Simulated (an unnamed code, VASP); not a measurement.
# Timings for Si63O: HSE06 and more

The system is a supercell of composition Si63O. A run at the HSE06 level (64 atoms, 1×1×1 shifted k mesh) needed 4.4 min in the unnamed code, on 7 threads of an Arm Neoverse V2.

Cell: 64 atoms, edges of 10.866 Å, angles of 90°, 20.04 Å³ per atom. Single points with forces, populations and analysis of states, run with the unnamed code. Settings: a 1×1×1 shifted k mesh; no spin polarisation; symmetry off. Each run used 7 threads of an Arm Neoverse V2.

| Method | Basis | Gap (eV) | Largest force (eV/Å) | Wall time |
| --- | --- | --- | --- | --- |
| r²SCAN | PAW, 500 eV | 1.03 | 0.215 | 50 s |
| HSE06 | PAW, 420 eV | 1.39 | 0.219 | 4.4 min |

No cost ratio is given, since the runs differ in settings. At one k point in this cell, the results of HSE06 may be off.

Starting cell: 64 atoms, edges of 10.866 Å, angles of 90°, 20.04 Å³ per atom. Its atoms' positions may differ from those above. Relaxation of the atoms, computed with the unnamed code. Further output: populations and analysis of states. Settings: plane waves to 420 eV with PAW; a 1×1×1 shifted k mesh; no spin polarisation; symmetry off. HSE06 took 36 s on one NVIDIA GB300 GPU and 8 threads of an Arm Neoverse V2. Result: gap 1.41 eV.

At one k point in this cell, the results of HSE06 may be off.

Cell: 64 atoms, edges of 10.866 Å, angles of 90°, 20.04 Å³ per atom. Single point with forces and stress, computed with VASP 6.6.1. Settings: plane waves to 520 eV with PAW (O, Si); a 1×1×1 shifted k mesh; no spin polarisation; symmetry off; PBEsol. Result: gap 0.44 eV, pressure −0.7 GPa, largest force 0.184 eV/Å.

A busy host probably lengthened the run of PBEsol.

Another structure of this composition, at the start: 64 atoms, edges of 10.862 Å, angles of 90°, 20.02 Å³ per atom. Relaxation of the atoms, run with the unnamed code. Settings: plane waves to 500 eV with PAW; a 2×2×2 shifted k mesh; no spin polarisation. r²SCAN took 7.9 min on 8 threads of an Arm Neoverse N1. Result: gap 0.63 eV.

The HSE06 (single point) run was launched with `dft run in.yaml --threads 7 --pin off --max-ram 13300MiB --runs-dir r --events-out ev --progress --plain`.

Each time is the wall time of a single run on a shared host, where other jobs can slow it. Other jobs may have used the GPU too. The unnamed code was a development build of December 2026, and later builds may differ in speed. Gaps lie between the cell's highest filled and lowest empty level on the k mesh. Results belong to these settings; their convergence is not shown here.
